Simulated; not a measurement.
# B47GeN48 at 2 levels of theory: results, times and hardware

The system is a supercell of composition B47GeN48. A run at the HSE06 level (96 atoms, 1×1×1 shifted k mesh) needed 20 s, on one NVIDIA GB200 GPU and 8 threads of an Arm Neoverse V2.

Cell: 96 atoms, edges of 7.623, 8.802 and 8.407 Å, angles of 90°, 5.88 Å³ per atom. Single point with forces, populations and analysis of states, run with an electronic-structure code. Settings: plane waves to 420 eV with PAW; a 1×1×1 shifted k mesh; spin-polarised; symmetry off. HSE06 took 20 s on one NVIDIA GB200 GPU and 8 threads of an Arm Neoverse V2. Result: gap 1.92 eV, largest force 0.249 eV/Å, net moment 1.00 μB.

Starting cell: 96 atoms, edges of 7.623, 8.802 and 8.407 Å, angles of 90°, 5.88 Å³ per atom. Its atoms' positions may differ from those above. Relaxation of the atoms, computed with an electronic-structure code. Further output: populations. Settings: plane waves to 420 eV with PAW; a 1×1×1 shifted k mesh; spin-polarised; symmetry off. PBEsol took 13 s on one NVIDIA GB200 GPU and 8 threads of an Arm Neoverse V2. Result: gap 0.68 eV, net moment 1.00 μB.

The HSE06 run was launched with `dft run in.yaml --threads 8 --pin off --max-ram 118750MiB --runs-dir r --events-out ev --progress --plain --backend cuda --devices 0, --max-vram 170GiB`.

Each time is the wall time of a single run on a shared host, where other jobs can slow it. Other jobs may have used the GPU too. The program was a development build of December 2026, and later builds may differ in speed. With spin, its times can include a search for a lower state. Gaps lie between the cell's highest filled and lowest empty level on the k mesh. The 1×1×1 mesh is coarse, and a denser one would cost more. Some runs may not have reached the lowest state. Results belong to these settings; their convergence is not shown here.
